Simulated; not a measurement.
# BSiH3OBrCl: results and run times by method

BSiH3OBrCl (SMILES ClBO[SiH2]Br) has 8 atoms, and is taken here as neutral and with spin multiplicity 1. A run at the CCSD(T)/def2-SVP level (111 basis functions) took 15 s, on 2 threads of an Arm Neoverse V1.

Neighbour distances include: Si–Br 2.23 Å, B–Cl 1.78 Å, Si–O 1.68 Å, B–O 1.34 Å. Single points, run with an electronic-structure code. Each run used 2 threads of an Arm Neoverse V1.
- PBE0 (def2-TZVPD, 250 functions; also forces): 18 s; energy −3425.28041 hartree, HOMO–LUMO gap 7.66 eV, dipole 1.45 D
- MP2 (def2-TZVPP, 236 functions; 21 frozen orbitals): 9.3 s; energy −3423.31292 hartree, correlation energy −0.91129 hartree
- CCSD(T) (def2-SVP, 111 functions; 21 frozen orbitals): 15 s; energy −3422.47663 hartree, correlation energy −0.77641 hartree

No ratio to PBE0/def2-TZVPD is drawn for MP2/def2-TZVPP or CCSD(T)/def2-SVP, since the runs differ in settings.

Another geometry was used too. Neighbour distances include: Si–Br 2.19 Å, B–Cl 1.72 Å, Si–O 1.62 Å, B–O 1.31 Å. Single point, run with an electronic-structure code. Settings: def2-SVP (111 functions); no search from other starts. r²SCAN-D4 took 2.4 s on 2 threads of an Arm Neoverse V1. Result: energy −3425.15204 hartree.

The CCSD(T)/def2-SVP run was launched with `dft run input.yaml --threads 2 --pin off --max-ram 4350MiB --events-out events.jsonl --progress --plain --runs-dir runs`.

Each time is the wall time of a single run on a shared host, where other jobs can slow it. The program was a development build of December 2026, and later builds may differ in speed. Unless noted, its times include a search for a lower state from other starts. Results belong to these settings; their convergence is not shown here.
